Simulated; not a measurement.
Timings for CH2BrClGe: r²SCAN, CCSD(T) and more

CH2BrClGe has 6 atoms, and is taken here as neutral and with spin multiplicity 1. A run at the CCSD(T)/def2-SVP level (106 basis functions) took 35 s, on 1 thread of an Intel Xeon at 2.5 GHz (Skylake/Cascade Lake).

Neighbour distances include: Ge–Br 2.38 Å, Ge–Cl 2.75 Å, Ge–C 2.03 Å, C–Cl 1.82 Å. Single points, run with an electronic-structure code. Each run used 1 thread of an Intel Xeon at 2.5 GHz (Skylake/Cascade Lake).

Method   Basis                       Energy (hartree)  Correlation energy (hartree)  Wall time  Notes
MP2      def2-TZVPP (197 functions)  −5147.23480       −0.86376                      20 s       24 frozen orbitals
CCSD(T)  def2-SVP (106 functions)    −5146.34096       −0.75544                      35 s       24 frozen orbitals

No ratio is drawn from the two times, since the runs differ in settings.

Another geometry was used too. Neighbour distances include: Ge–Br 2.36 Å, Ge–Cl 2.50 Å, Ge–C 2.06 Å, C–Cl 1.81 Å. Single point, computed with an electronic-structure code. Settings: def2-SVP (106 functions); no search from other starts. r²SCAN-D4 took 6.6 s on 1 thread of an Intel Xeon at 2.5 GHz (Skylake/Cascade Lake). Result: energy −5149.88265 hartree, HOMO–LUMO gap 3.77 eV.

The CCSD(T)/def2-SVP run was launched with:
    dft run input.yaml --threads 1 --pin off --max-ram 2610MiB --events-out events.jsonl --progress --plain --runs-dir runs

Times are wall-clock times, each measured once on a host shared with other jobs, which makes it rough. The program was a development build of December 2026, and later builds may differ in speed. Unless noted, its times include a search for a lower state from other starts. Results belong to these settings; their convergence is not shown here.
